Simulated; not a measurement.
# What MP2 and CCSD(T) cost for C3H3FLiNa

C3H3FLiNa has 9 atoms, and is taken here as neutral and with spin multiplicity 1. A run at the CCSD(T)/def2-SVP level (95 basis functions) finished in 7.5 s, on 2 threads of an Arm Neoverse V2.

Neighbour distances include: Na–F 2.05 Å, Na–C 2.39 to 2.98 Å, Na–Li 2.99 Å, C–C 1.28 to 1.37 Å. Single points, run with an electronic-structure code. Each run used 2 threads of an Arm Neoverse V2.

| Method | Basis | Energy (hartree) | Correlation energy (hartree) | Wall time | Notes |
| --- | --- | --- | --- | --- | --- |
| MP2 | def2-TZVPP (217 functions) | −385.18671 | −0.96148 | 3.6 s | 5 frozen orbitals |
| CCSD(T) | def2-SVP (95 functions) | −384.56883 | −0.65813 | 7.5 s | 5 frozen orbitals |

No ratio is drawn from the two times, since the runs differ in settings.

The CCSD(T)/def2-SVP run was launched with `dft run input.yaml --threads 2 --pin off --max-ram 4350MiB --events-out events.jsonl --progress --plain --runs-dir runs`.

Times are wall-clock times, each measured once on a shared host, where other jobs can slow it. The times of the program are those of a development build of December 2026. Unless noted, its times include a search for a lower state from other starts. The results hold for the settings shown, and need not be converged.
